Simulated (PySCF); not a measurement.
# C6H6F3N at 2 levels of theory: results, times and hardware

C6H6F3N (SMILES N#CC1(C(F)(F)F)CCC1) has 16 atoms, and is taken here as neutral and with spin multiplicity 1. An NMR calculation at the PBE0/pcSseg-1 level (200 basis functions) needed 41 s in PySCF, on 1 thread of an Arm Neoverse V2. Every run below took under a minute.

Neighbour distances: C–F 1.34 Å, C–N 1.14 Å, C–C 1.44 to 1.55 Å, C–H 1.09 Å. NMR calculations, computed with PySCF 2.14.0 (with in-house routines). Settings: density fitting. Each run used 1 thread of an Arm Neoverse V2.

| Method | Basis | Mean C shielding (ppm) | Mean H shielding (ppm) | HOMO–LUMO gap (eV) | Wall time | Notes |
| --- | --- | --- | --- | --- | --- | --- |
| B97-D | STO-3G (56 functions) | 180.2 | 31.12 | 6.96 | 10 s |  |
| PBE0 | pcSseg-1 (200 functions) | 125.3 | 29.19 | 9.88 | 41 s | also field gradients and fields on a grid |

No cost ratio is given, since the runs differ in settings.

Times are wall-clock times, each measured once on a host shared with other jobs, which makes it rough. Results belong to these settings; their convergence is not shown here.
